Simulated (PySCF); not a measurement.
# DySF: results and run times by method

DySF has 3 atoms, and is taken here as neutral and with spin multiplicity 1. A run at the CAM-B3LYP level (65 basis functions) took 2.4 s in PySCF, on 2 threads of an Arm Neoverse V1, building on an earlier run. Every run below took under ten seconds.

Neighbour distances: Dy–S 2.33 Å, Dy–F 2.00 Å. Single points with forces, run with PySCF 2.14.0. Settings: Dy lcecp-1-SVP with ECP55, S def2-SVP, F def2-SVP (65 functions); density fitting; 9 f electrons in the core, outside the multiplicity; started from an earlier run. Hardware for each run: 2 threads of an Arm Neoverse V1.

| Method | Energy (hartree) | HOMO–LUMO gap (eV) | Dipole (D) | Wall time |
| --- | --- | --- | --- | --- |
| CAM-B3LYP | −534.96170 | 4.93 | 8.35 | 2.4 s |
| TPSSh | −535.02620 | 2.40 | 8.03 | 2.2 s |

No cost ratio is given, because of a start from an earlier run.

The CAM-B3LYP run was launched with `OMP_NUM_THREADS=2 python run.py`.

Each time is the wall time of a single run on a shared host, where other jobs can slow it. The results hold for the settings shown, and need not be converged.
